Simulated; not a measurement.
The cost of calculations on Li8F8

Li8F8 has 16 atoms, and is taken here as neutral and with spin multiplicity 3, which need not be its ground state. A run at the PBE0-D4/def2-TZVP level (360 basis functions) needed 94 s, on 4 threads of an Intel Xeon Platinum 8259CL (Cascade Lake). Every run below took under five minutes.

Neighbour distances: Li–F 1.71 to 1.90 Å, Li–Li 2.38 to 2.52 Å. Single points, run with an electronic-structure code. Settings: def2-TZVP (360 functions); unrestricted; no search from other starts. Each one ran with 4 threads of an Intel Xeon Platinum 8259CL (Cascade Lake).

Method   Energy (hartree)  Wall time  Notes
PBE-D4   −859.14401        38 s       started from an earlier run
PBE0-D4  −859.11835        94 s

No ratio is drawn from the two times, since the runs differ in settings.

The PBE0-D4 run was launched with:
    dft run in.yaml --threads 4 --pin off --events-out ev --progress --plain --max-ram 8704MiB

Each time is the wall time of a single run on a host shared with other jobs, which makes it rough. The program was a development build of December 2026, and later builds may differ in speed. The results hold for the settings shown, and need not be converged.
